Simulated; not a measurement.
What HF and r²SCAN cost for SiPNH4F

SiPNH4F (SMILES FPN[SiH2]) has 8 atoms, and is taken here as neutral and with spin multiplicity 2. A run at the r²SCAN-D4/def2-SVP level (84 basis functions) finished in 1.9 s, on 1 thread of an AMD EPYC 9R45 (Zen 5). Every run below took under ten seconds.

Neighbour distances include: P–F 1.66 Å, P–N 1.67 Å, Si–N 1.75 Å, P–H 1.41 Å. Single points, computed with an electronic-structure code. Settings: unrestricted. Each run used 1 thread of an AMD EPYC 9R45 (Zen 5).

Method     Basis                    Energy (hartree)  Wall time  Notes
r²SCAN-D4  def2-SVP (84 functions)  −787.39037        1.9 s      no search from other starts
HF         STO-3G (32 functions)    −776.58128        0.16 s

No cost ratio is given, since the runs differ in settings.

The r²SCAN-D4/def2-SVP run was launched with:
    dft run input.yaml --threads 1 --pin off --max-ram 2610MiB --events-out events.jsonl --progress --plain --runs-dir runs

Times are wall-clock times, each measured once on a shared host, where other jobs can slow it. The program was a development build of December 2026, and later builds may differ in speed. Unless noted, its times include a search for a lower state from other starts. The results hold for the settings shown, and need not be converged.
